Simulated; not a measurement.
# How long does r²SCAN take for MgLuAg2?

The system is a crystal of composition MgLuAg2. A relaxation of cell and atoms at the r²SCAN level (4 atoms, 12×12×12 k mesh) needed 75 s, on 1 thread of an Intel Xeon Platinum 8488C (Sapphire Rapids).

Starting cell: 4 atoms, space group Fm-3m, edges of 4.838 Å, angles of 60°, 20.02 Å³ per atom. Relaxations of cell and atoms, computed with an electronic-structure code. Settings: a 12×12×12 k mesh; no spin polarisation.

| Method | Basis | Relaxed volume (Å³/atom) | Gap (eV) | Wall time | Hardware |
| --- | --- | --- | --- | --- | --- |
| PBE | PAW, 420 eV | 20.71 | none | 82 s | 1 thread, Arm Neoverse V2 |
| r²SCAN | PAW, 500 eV | 20.15 | none | 75 s | 1 thread, Intel Xeon Platinum 8488C (Sapphire Rapids) |

No cost ratio is given, since the runs differ in hardware and settings.

The r²SCAN run was launched with `dft run input.yaml --threads 1 --pin off --max-ram 2560MiB --backend cpu --events-out ev --progress --plain --runs-dir out`.

Times are wall-clock times, each measured once on a host shared with other jobs, which makes it rough. The times of the program are those of a development build of December 2026. Results belong to these settings; their convergence is not shown here.
